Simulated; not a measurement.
# How long does CCSD(T) take for C9Si?

C9Si has 10 atoms, and is taken here as neutral and with spin multiplicity 1. A run at the CCSD(T)/def2-SVP level (144 basis functions) took 32 s, on 4 threads of an Arm Neoverse V1, building on an earlier run. Every run below took under a minute.

Neighbour distances: Si–C 1.83 Å, C–C 1.29 to 1.48 Å. Single points, run with an electronic-structure code. Settings: no search from other starts. Hardware for each run: 4 threads of an Arm Neoverse V1.

| Method | Basis | Energy (hartree) | Correlation energy (hartree) | HOMO–LUMO gap (eV) | Wall time | Notes |
| --- | --- | --- | --- | --- | --- | --- |
| PBE-D4 | def2-TZVP (316 functions) | −631.66466 | – | 1.90 | 4.5 s | started from an earlier run |
| r²SCAN-D4 | def2-TZVP (316 functions) | −631.98780 | – | 2.20 | 8.0 s | started from an earlier run |
| HF | STO-3G (54 functions) | −621.70015 | – | 10.17 | 0.30 s |  |
| B3LYP-D4 | def2-TZVP (316 functions) | −632.24102 | – | 3.35 | 7.5 s | started from an earlier run |
| PBE0-D4 | def2-TZVP (316 functions) | −631.66757 | – | 3.71 | 9.5 s | started from an earlier run |
| ωB97X-V | def2-TZVP (316 functions) | −632.01199 | – | 7.82 | 18 s | started from an earlier run |
| B2PLYP | def2-TZVP (316 functions) | −631.79225 | – | – | 37 s | 14 frozen orbitals; started from an earlier run; also forces |
| MP2 | def2-TZVP (316 functions) | −630.87200 | −1.42957 | – | 10 s | 14 frozen orbitals; started from an earlier run |
| RPA@PBE | def2-TZVP (316 functions) | −631.53510 | −2.19923 | – | 13 s | 14 frozen orbitals; started from an earlier run |
| CCSD(T) | def2-SVP (144 functions) | −630.25048 | −1.28876 | – | 32 s | 14 frozen orbitals; started from an earlier run |

No ratio to PBE-D4/def2-TZVP is drawn for the higher levels, because of different settings or a start from an earlier run.

The CCSD(T)/def2-SVP run was launched with `dft run in.yaml --threads 4 --pin off --events-out ev --progress --plain --max-ram 4787MiB`.

Each time is the wall time of a single run on a shared host, where other jobs can slow it. The times of the program are those of a development build of December 2026. Results belong to these settings; their convergence is not shown here.
